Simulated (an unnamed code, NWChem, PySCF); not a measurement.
# CH6F2Si2 at 15 levels of theory: results, times and hardware

CH6F2Si2 (SMILES C[SiH2][SiH](F)F) has 11 atoms, and is taken here as neutral and with spin multiplicity 1. A run at the CCSD(T)/def2-TZVPP level (261 basis functions) needed 55 s in the unnamed code, on 4 threads of an AMD EPYC 9R45 (Zen 5).

Neighbour distances include: Si–Si 2.34 Å, Si–F 1.60 Å, Si–C 1.87 Å, Si–H 1.48 to 1.49 Å. Single points, computed with the unnamed code. Each one ran with 4 threads of an AMD EPYC 9R45 (Zen 5).

| Method | Basis | Energy (hartree) | Correlation energy (hartree) | HOMO–LUMO gap (eV) | Dipole (D) | Wall time | Notes |
| --- | --- | --- | --- | --- | --- | --- | --- |
| LDA | def2-TZVPP (261 functions) | −816.65480 | – | 5.62 | – | 0.60 s |  |
| BLYP-D4 | def2-TZVPP (261 functions) | −820.61848 | – | 5.82 | – | 0.85 s |  |
| B97M-V | def2-TZVPP (261 functions) | −820.43391 | – | 6.21 | – | 3.0 s |  |
| r²SCAN-D4 | def2-TZVPP (261 functions) | −820.49435 | – | 6.37 | 1.76 | 1.9 s | also forces |
| HSE06-D4 | def2-TZVPP (261 functions) | −820.14685 | – | 7.07 | – | 1.4 s |  |
| PBE0-D4 | def2-TZVPP (261 functions) | −820.17140 | – | 7.84 | – | 1.4 s |  |
| r²SCANh-D4 | def2-TZVPP (261 functions) | −820.47954 | – | 7.11 | – | 2.0 s |  |
| PBE-QIDH | def2-TZVPP (261 functions) | −819.97004 | – | – | – | 2.4 s | 13 frozen orbitals |
| MP2 | def2-QZVPP (491 functions) | −819.40789 | −0.99871 | – | – | 8.5 s | 13 frozen orbitals |
| RPA@PBE | def2-TZVPP (261 functions) | −819.81918 | −1.50952 | – | – | 2.2 s | 13 frozen orbitals |
| CCSD(T) | def2-TZVPP (261 functions) | −819.37323 | −0.99420 | – | – | 55 s | 13 frozen orbitals |

At the same numerical settings on the same kind of machine, PBE-QIDH/def2-TZVPP took about 0.78 times as long as B97M-V/def2-TZVPP, RPA@PBE/def2-TZVPP about 0.73 times and CCSD(T)/def2-TZVPP about 18 times. A ratio under one can come from fewer iterations or a quieter host. No ratio to B97M-V/def2-TZVPP is drawn for MP2/def2-QZVPP, since the runs differ in settings.

Neighbour distances include: Si–Si 2.34 Å, Si–F 1.60 Å, Si–C 1.87 Å, Si–H 1.48 to 1.49 Å. Single point, computed with PySCF 2.14.0. Settings: 6-311+G** (162 functions), G₀W₀@BLYP on 1 thread of an Intel Xeon Platinum 8259CL (Cascade Lake). Result: HOMO–LUMO gap 11.07 eV.

The GW gap is that between quasiparticle levels.

The geometry is the same as just above. Single points with forces, computed with NWChem 7.3.0. Each run used 1 thread of an AMD EPYC 9R45 (Zen 5).

| Method | Basis | Energy (hartree) | HOMO–LUMO gap (eV) | Dipole (D) |
| --- | --- | --- | --- | --- |
| BP86 | cc-pVDZ (108 functions) | −820.54217 | 6.12 | 1.66 |
| HF | def2-SVP (108 functions) | −817.85697 | – | – |
| PBE0 | def2-SVP (108 functions) | −819.65062 | – | – |

No ratio to BP86/cc-pVDZ is drawn for PBE0/def2-SVP, since the runs differ in settings.

The CCSD(T)/def2-TZVPP run was launched with `dft run in.yaml --threads 4 --pin off --events-out ev --progress --plain --max-ram 10444MiB`.

Each time is the wall time of a single run on a host shared with other jobs, which makes it rough. The times of the unnamed code are those of a development build of December 2026. Unless noted, its times include a search for a lower state from other starts. Results belong to these settings; their convergence is not shown here.
